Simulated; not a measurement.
How long does CCSD(T) take for Si4H8O?

Si4H8O (SMILES O[Si]1([SiH3])[SiH2][SiH2]1) has 13 atoms, and is taken here as neutral and with spin multiplicity 1. A run at the CCSD(T)/def2-TZVPP level (311 basis functions) took 8.0 min, on 4 threads of an Intel Xeon Platinum 8175M (Skylake). Every run below took under ten minutes.

Neighbour distances: Si–Si 2.32 to 2.35 Å, Si–O 1.65 Å, Si–H 1.49 Å, O–H 0.96 Å. Single points, run with an electronic-structure code. Hardware for each run: 4 threads of an Intel Xeon Platinum 8175M (Skylake).

Method     Basis                       Energy (hartree)  Correlation energy (hartree)  HOMO–LUMO gap (eV)  Dipole (D)  Wall time  Notes
PBE-D4     def2-TZVPP (311 functions)  −1237.40783       –                             3.35                1.09        4.1 s      also forces
r²SCAN-D4  def2-TZVPP (311 functions)  −1237.94071       –                             3.72                1.11        6.5 s      also forces
PBE0-D4    def2-TZVPP (311 functions)  −1237.52249       –                             5.17                –           5.5 s
ωB97M-V    def2-TZVPP (311 functions)  −1237.94851       –                             8.93                1.10        18 s       also forces
ωB97X-V    def2-TZVPP (311 functions)  −1237.86900       –                             9.37                –           12 s
B2PLYP     def2-TZVPP (311 functions)  −1237.53454       –                             –                   –           9.0 s      21 frozen orbitals
MP2        def2-QZVPP (577 functions)  −1236.14555       −0.78861                      –                   –           36 s       21 frozen orbitals
CCSD(T)    def2-TZVPP (311 functions)  −1236.15450       −0.83628                      –                   –           8.0 min    21 frozen orbitals

With matching settings and hardware, r²SCAN-D4/def2-TZVPP took about 1.6 times as long as PBE-D4/def2-TZVPP, and ωB97M-V/def2-TZVPP about 4.3 times. No ratio to PBE-D4/def2-TZVPP is drawn for the other higher levels, since the runs differ in settings.

The CCSD(T)/def2-TZVPP run was launched with:
    dft run in.yaml --threads 4 --pin off --events-out ev --progress --plain --max-ram 10444MiB

Times are wall-clock times, each measured once on a shared host, where other jobs can slow it. The times of the program are those of a development build of December 2026. Unless noted, its times include a search for a lower state from other starts. Results belong to these settings; their convergence is not shown here.
